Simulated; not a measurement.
# What HF and r²SCAN cost for BSO2

BSO2 (SMILES [O-]S1=BO1) has 4 atoms, and is taken here with a charge of −1 and with spin multiplicity 1. A run at the r²SCAN-D4/def2-SVPD level (93 basis functions) needed 4.8 s, on 1 thread of an Intel Xeon at 2.5 GHz (Skylake/Cascade Lake). Every run below took under ten seconds.

Neighbour distances: S–O 1.52 to 1.79 Å, B–S 1.95 Å, B–O 1.31 Å. Single points, computed with an electronic-structure code. Each one ran with 1 thread of an Intel Xeon at 2.5 GHz (Skylake/Cascade Lake).

| Method | Basis | Energy (hartree) | Wall time | Notes |
| --- | --- | --- | --- | --- |
| r²SCAN-D4 | def2-SVPD (93 functions) | −573.10630 | 4.8 s | no search from other starts |
| HF | STO-3G (24 functions) | −564.89441 | 0.52 s |  |

No ratio is drawn from the two times, since the runs differ in settings. A busy host probably lengthened the run of r²SCAN-D4/def2-SVPD.

The r²SCAN-D4/def2-SVPD run was launched with `dft run input.yaml --threads 1 --pin off --max-ram 2610MiB --events-out events.jsonl --progress --plain --runs-dir runs`.

Times are wall-clock times, each measured once on a shared host, where other jobs can slow it. The program was a development build of December 2026, and later builds may differ in speed. Unless noted, its times include a search for a lower state from other starts. The results hold for the settings shown, and need not be converged.
